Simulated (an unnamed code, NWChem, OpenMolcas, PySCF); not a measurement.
# The cost of calculations on CH6B2O

CH6B2O (SMILES BB(C)O) has 10 atoms, and is taken here as neutral and with spin multiplicity 1. A run at the CCSD(T)/def2-TZVPP level (208 basis functions) finished in 71 s in the unnamed code, on 2 threads of an Arm Neoverse V1.

Neighbour distances include: B–O 1.37 Å, B–C 1.58 Å, B–B 1.68 Å, O–H 0.96 Å. Single points, computed with the unnamed code.

| Method | Basis | Energy (hartree) | Correlation energy (hartree) | HOMO–LUMO gap (eV) | Dipole (D) | Wall time | Hardware | Notes |
| --- | --- | --- | --- | --- | --- | --- | --- | --- |
| LDA | def2-TZVPP (208 functions) | −165.19670 | – | 3.19 | – | 1.3 s | 2 threads, Arm Neoverse V1 |  |
| BLYP-D4 | def2-TZVPP (208 functions) | −166.66285 | – | 3.49 | – | 2.3 s | 2 threads, Arm Neoverse V1 |  |
| B97M-V | def2-TZVPP (208 functions) | −166.72021 | – | 4.03 | – | 10 s | 2 threads, Arm Neoverse V1 |  |
| r²SCAN-D4 | def2-TZVPP (208 functions) | −166.61800 | – | 4.06 | 0.90 | 4.4 s | 2 threads, Arm Neoverse V1 | also forces |
| HF | def2-SVP (86 functions) | −165.48902 | – | 12.86 | – | 2.3 s | 1 thread, Arm Neoverse V2 |  |
| BHLYP-D4 | def2-TZVPP (208 functions) | −166.64011 | – | 8.11 | – | 2.8 s | 2 threads, Arm Neoverse V1 |  |
| HSE06-D4 | def2-TZVPP (208 functions) | −166.50478 | – | 4.98 | – | 2.9 s | 2 threads, Arm Neoverse V1 |  |
| PBE0-D4 | def2-TZVPP (208 functions) | −166.51518 | – | 5.77 | – | 2.5 s | 2 threads, Arm Neoverse V1 |  |
| B2PLYP | def2-TZVPP (208 functions) | −166.57607 | – | – | – | 4.9 s | 2 threads, Arm Neoverse V1 | 4 frozen orbitals |
| MP2 | def2-QZVPP (408 functions) | −166.34725 | −0.65835 | – | – | 21 s | 2 threads, Arm Neoverse V1 | 4 frozen orbitals |
| RPA@PBE | def2-TZVPP (208 functions) | −166.68888 | −1.04728 | – | – | 5.5 s | 2 threads, Arm Neoverse V1 | 4 frozen orbitals |
| CCSD(T) | def2-TZVPP (208 functions) | −166.35953 | −0.67863 | – | – | 71 s | 2 threads, Arm Neoverse V1 | 4 frozen orbitals |

On like hardware and at like settings, B2PLYP/def2-TZVPP took about 3.8 times as long as LDA/def2-TZVPP, RPA@PBE/def2-TZVPP about 4.2 times and CCSD(T)/def2-TZVPP about 55 times. No ratio to LDA/def2-TZVPP is drawn for r²SCAN-D4/def2-TZVPP or MP2/def2-QZVPP, since the runs differ in settings.

The geometry is the same as above. Single points, run with OpenMolcas 26.06. Settings: def2-SVP (86 functions). Hardware for each run: 1 thread of an Intel Xeon 6975P-C (Granite Rapids).

| Method | Energy (hartree) | Correlation energy (hartree) | HOMO–LUMO gap (eV) | Dipole (D) | Notes |
| --- | --- | --- | --- | --- | --- |
| PBE | −166.29118 | – | 3.39 | 0.97 | also forces |
| r²SCAN | −166.42063 | – | 4.07 | 1.00 | also forces |
| HF | −165.48902 | – | 12.86 | 1.26 | also forces |
| PBE0 | −166.32045 | – | 5.80 | 1.04 | also forces |
| B2PLYP | −166.34364 | – | – | – | 4 frozen orbitals |
| MP2 | −165.98374 | −0.49472 | – | – | 4 frozen orbitals |
| CCSD(T) | −166.04508 | −0.55606 | – | – | 4 frozen orbitals |

MP2 gives 89 % of the correlation energy of CCSD(T).

The geometry is the same as above. Single points, run with PySCF 2.14.0.

| Method | Basis | Energy (hartree) | Correlation energy (hartree) | HOMO–LUMO gap (eV) | Dipole (D) | Hardware | Notes |
| --- | --- | --- | --- | --- | --- | --- | --- |
| BLYP | def2-TZVP (160 functions) | −166.64788 | – | 3.49 | 0.93 | 1 thread, Intel Xeon at 2.7 GHz | also forces |
| TPSS | 3-21G (48 functions) | −165.76424 | – | 3.75 | 1.22 | 1 thread, Intel Xeon at 2.7 GHz | also forces |
| PBE0 | def2-TZVP (160 functions) | −166.50807 | – | 5.77 | 0.97 | 1 thread, Intel Xeon at 2.7 GHz | also forces |
| MP2 | def2-TZVP (160 functions) | −166.27706 | −0.59900 | – | – | 1 thread, Intel Xeon at 2.7 GHz | 4 frozen orbitals; also forces |
| CCSD(T) | ANO-R1 (86 functions) | −166.23988 | −0.58277 | – | – | 1 thread, Intel Xeon at 2.5 GHz (Skylake/Cascade Lake) |  |

At the same numerical settings on the same kind of machine, PBE0/def2-TZVP took about as long as BLYP/def2-TZVP, and MP2/def2-TZVP about as long. No ratio to BLYP/def2-TZVP is drawn for TPSS/3-21G or CCSD(T)/ANO-R1, since the runs differ in hardware or settings.

The geometry is the same as above. Single points, run with NWChem 7.3.0. Settings: def2-SVP (86 functions). Hardware for each run: 1 thread of an Intel Xeon Platinum 8488C (Sapphire Rapids).

| Method | Energy (hartree) | Correlation energy (hartree) | HOMO–LUMO gap (eV) | Dipole (D) | Notes |
| --- | --- | --- | --- | --- | --- |
| SVWN5 | −165.00757 | – | – | 0.95 | also forces |
| HF | −165.48902 | – | 12.86 | 1.26 | also forces |
| B3LYP | −166.53856 | – | 5.38 | 1.06 | also forces |
| MP2 | −165.98374 | −0.49472 | – | – | 4 frozen orbitals; also forces |
| CCSD(T) | −166.04508 | −0.55606 | – | – | 4 frozen orbitals |

MP2 gives 89 % of the correlation energy of CCSD(T).

The CCSD(T)/def2-TZVPP run was launched with `dft run in.yaml --threads 2 --pin off --events-out ev --progress --plain --max-ram 4352MiB`.

Each time is the wall time of a single run on a shared host, where other jobs can slow it. The unnamed code was a development build of December 2026, and later builds may differ in speed. Unless noted, its times include a search for a lower state from other starts. The results hold for the settings shown, and need not be converged.
